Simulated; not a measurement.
# NaSr3C2 at 2 levels of theory: results, times and hardware

The system is a crystal of composition NaSr3C2. A run at the r²SCAN level (6 atoms, 6×6×8 k mesh) needed 29 s, on 1 thread of an Intel Xeon Platinum 8488C (Sapphire Rapids).

Starting cell: 6 atoms, space group P-6m2, edges of 7.817, 7.817 and 4.423 Å, angles of 90°, 90° and 120°, 39.01 Å³ per atom. Relaxation of cell and atoms, run with an electronic-structure code. Settings: plane waves to 420 eV with PAW; a 6×6×8 k mesh; no spin polarisation. PBE took 98 s on 1 thread of an Intel Xeon Platinum 8488C (Sapphire Rapids). Result: relaxed volume 39.40 Å³/atom, no gap.

Another cell: 6 atoms, space group P-6m2, edges of 7.895, 7.895 and 4.379 Å, angles of 90°, 90° and 120°, 39.40 Å³ per atom. Single point with forces and stress, computed with an electronic-structure code. Settings: plane waves to 500 eV with PAW; a 6×6×8 k mesh; no spin polarisation. r²SCAN took 29 s on 1 thread of an Intel Xeon Platinum 8488C (Sapphire Rapids). Result: no gap, pressure −0.1 GPa, largest force 0.847 eV/Å.

The forces show that the atoms are well away from equilibrium.

The r²SCAN run was launched with `dft run input.yaml --threads 1 --pin off --max-ram 2560MiB --backend cpu --events-out ev --progress --plain --runs-dir out`.

Times are wall-clock times, each measured once on a shared host, where other jobs can slow it. The times of the program are those of a development build of December 2026. Results belong to these settings; their convergence is not shown here.
